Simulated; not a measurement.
# How long does CCSD(T) take for Ga2H4?

Ga2H4 has 6 atoms, and is taken here with a charge of +1 and with spin multiplicity 2. A run at the CCSD(T)/def2-TZVPP level (152 basis functions) needed 2.0 min, on 2 threads of an Arm Neoverse V2. Every run below took under five minutes.

Neighbour distances: Ga–Ga 2.46 Å, Ga–H 1.58 Å. Single points, run with an electronic-structure code. Settings: unrestricted. Each one ran with 2 threads of an Arm Neoverse V2.

| Method | Basis | Energy (hartree) | Correlation energy (hartree) | Wall time | Notes |
| --- | --- | --- | --- | --- | --- |
| PBE-D4 | def2-TZVPP (152 functions) | −3851.15277 | – | 4.4 s |  |
| r²SCAN-D4 | def2-TZVPP (152 functions) | −3851.71724 | – | 13 s |  |
| B3LYP-D4 | def2-TZVPP (152 functions) | −3851.85353 | – | 6.0 s |  |
| PBE0-D4 | def2-TZVPP (152 functions) | −3851.23050 | – | 6.5 s |  |
| ωB97M-V | def2-TZVPP (152 functions) | −3851.51034 | – | 15 s |  |
| B2PLYP | def2-TZVPP (152 functions) | −3851.00015 | – | 7.5 s | 18 frozen orbitals |
| MP2 | def2-QZVPP (298 functions) | −3849.49222 | −0.92946 | 24 s | 18 frozen orbitals |
| CCSD(T) | def2-TZVPP (152 functions) | −3848.95141 | −0.47161 | 2.0 min | 18 frozen orbitals |

No ratio to PBE-D4/def2-TZVPP is drawn for the higher levels, because of different settings or searches for a lower state.

The CCSD(T)/def2-TZVPP run was launched with `dft run in.yaml --threads 2 --pin off --events-out ev --progress --plain --max-ram 4352MiB`.

Times are wall-clock times, each measured once on a host shared with other jobs, which makes it rough. The program was a development build of December 2026, and later builds may differ in speed. Unless noted, its times include a search for a lower state from other starts. The results hold for the settings shown, and need not be converged.
